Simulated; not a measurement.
The cost of calculations on C3H2ClN

C3H2ClN (SMILES C#CC(=N)Cl) has 7 atoms, and is taken here as neutral and with spin multiplicity 1. A run at the CCSD(T)/def2-TZVPP level (194 basis functions) finished in 69 s, on 2 threads of an Arm Neoverse V2. Every run below took under five minutes.

Neighbour distances include: C–Cl 1.76 Å, C–N 1.25 Å, C–C 1.20 to 1.42 Å, N–H 1.02 Å. Single points, run with an electronic-structure code. Hardware for each run: 2 threads of an Arm Neoverse V2.

Method      Basis                       Energy (hartree)  Correlation energy (hartree)  HOMO–LUMO gap (eV)  Dipole (D)  Wall time  Notes
BLYP-D4     def2-TZVPP (194 functions)  −630.42806        –                             4.30                –           2.0 s
revPBE-D4   def2-TZVPP (194 functions)  −630.35713        –                             4.32                –           1.9 s
B97M-V      def2-TZVPP (194 functions)  −630.33924        –                             5.00                –           8.0 s
r²SCAN-D4   def2-TZVPP (194 functions)  −630.33496        –                             4.75                0.87        4.4 s      also forces
HSE06-D4    def2-TZVPP (194 functions)  −630.09271        –                             5.90                –           2.9 s
PBE0-D4     def2-TZVPP (194 functions)  −630.10955        –                             6.69                –           2.7 s
r²SCANh-D4  def2-TZVPP (194 functions)  −630.32153        –                             5.64                –           4.8 s
PBE-QIDH    def2-TZVPP (194 functions)  −629.98882        –                             –                   –           5.5 s      9 frozen orbitals
MP2         def2-QZVPP (358 functions)  −629.62741        −0.90513                      –                   –           17 s       9 frozen orbitals
RPA@PBE     def2-TZVPP (194 functions)  −629.97597        −1.32731                      –                   –           5.5 s      9 frozen orbitals
CCSD(T)     def2-TZVPP (194 functions)  −629.61406        −0.91137                      –                   –           69 s       9 frozen orbitals

With matching settings and hardware, PBE-QIDH/def2-TZVPP took about 2.7 times as long as BLYP-D4/def2-TZVPP, RPA@PBE/def2-TZVPP about 2.7 times and CCSD(T)/def2-TZVPP about 34 times. No ratio to BLYP-D4/def2-TZVPP is drawn for r²SCAN-D4/def2-TZVPP or MP2/def2-QZVPP, since the runs differ in settings.

The CCSD(T)/def2-TZVPP run was launched with:
    dft run in.yaml --threads 2 --pin off --events-out ev --progress --plain --max-ram 4352MiB

Times are wall-clock times, each measured once on a shared host, where other jobs can slow it. The times of the program are those of a development build of December 2026. Unless noted, its times include a search for a lower state from other starts. The results hold for the settings shown, and need not be converged.
